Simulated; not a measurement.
Timings for C4H11F3InN: PBE, RPA@PBE and more

C4H11F3InN has 20 atoms, and is taken here as neutral and with spin multiplicity 1. A run at the RPA@PBE/def2-TZVP level (364 basis functions) needed 30 s, on 4 threads of an Arm Neoverse V1, building on an earlier run.

Neighbour distances include: In–F 1.97 Å, In–N 2.26 Å, C–N 1.47 to 1.49 Å, C–C 1.52 Å. Single points, run with an electronic-structure code. Settings: def2-TZVP (364 functions); no search from other starts; core potential; started from an earlier run. Each one ran with 4 threads of an Arm Neoverse V1.

Method     Energy (hartree)  Correlation energy (hartree)  HOMO–LUMO gap (eV)  Dipole (D)  Wall time  Notes
PBE-D4     −703.23939        –                             4.72                5.92        9.0 s      also forces
r²SCAN-D4  −703.62449        –                             5.28                –           15 s
B3LYP-D4   −703.90025        –                             6.55                –           13 s
LC-ωPBE    −703.54660        –                             12.14               –           9.5 s
PBE0-D4    −703.26288        –                             7.13                –           14 s
MP2        −702.11840        −1.94533                      –                   –           19 s       12 frozen orbitals
RPA@PBE    −703.05754        −3.01117                      –                   –           30 s       12 frozen orbitals

No ratio to PBE-D4 is drawn for the higher levels, since the runs differ in settings.

The RPA@PBE run was launched with:
    dft run in.yaml --threads 4 --pin off --events-out ev --progress --plain --max-ram 6963MiB

Times are wall-clock times, each measured once on a host shared with other jobs, which makes it rough. The program was a development build of December 2026, and later builds may differ in speed. Results belong to these settings; their convergence is not shown here.
